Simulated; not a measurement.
CH7AlOSn at 8 levels of theory: results, times and hardware

CH7AlOSn (SMILES [CH3][SnH]([OH])[AlH2]) has 11 atoms, and is taken here as neutral and with spin multiplicity 1. A run at the CCSD(T)/def2-TZVPP level (252 basis functions) took 3.7 min, on 4 threads of an Arm Neoverse V1. Every run below took under five minutes.

Neighbour distances include: Al–Sn 2.68 Å, Sn–O 1.99 Å, Sn–C 2.14 Å, Sn–H 1.73 Å. Single points, computed with an electronic-structure code. Settings: core potential. Each run used 4 threads of an Arm Neoverse V1.

Method     Basis                       Energy (hartree)  Correlation energy (hartree)  HOMO–LUMO gap (eV)  Dipole (D)  Wall time  Notes
PBE-D4     def2-TZVPP (252 functions)  −574.04592        –                             2.81                1.52        2.8 s      also forces
r²SCAN-D4  def2-TZVPP (252 functions)  −574.31585        –                             3.32                1.65        5.5 s      also forces
PBE0-D4    def2-TZVPP (252 functions)  −574.08821        –                             4.72                –           3.4 s
ωB97M-V    def2-TZVPP (252 functions)  −574.19905        –                             8.32                1.87        13 s       also forces
ωB97X-V    def2-TZVPP (252 functions)  −574.23133        –                             8.77                –           9.0 s
B2PLYP     def2-TZVPP (252 functions)  −573.90793        –                             –                   –           6.5 s      11 frozen orbitals
MP2        def2-QZVPP (476 functions)  −573.23489        −1.08844                      –                   –           23 s       11 frozen orbitals
CCSD(T)    def2-TZVPP (252 functions)  −573.02980        −0.89831                      –                   –           3.7 min    11 frozen orbitals

On like hardware and at like settings, r²SCAN-D4/def2-TZVPP took about 2.0 times as long as PBE-D4/def2-TZVPP, and ωB97M-V/def2-TZVPP about 4.6 times. No ratio to PBE-D4/def2-TZVPP is drawn for the other higher levels, since the runs differ in settings.

The CCSD(T)/def2-TZVPP run was launched with:
    dft run in.yaml --threads 4 --pin off --events-out ev --progress --plain --max-ram 10444MiB

Times are wall-clock times, each measured once on a host shared with other jobs, which makes it rough. The program was a development build of December 2026, and later builds may differ in speed. Unless noted, its times include a search for a lower state from other starts. Results belong to these settings; their convergence is not shown here.
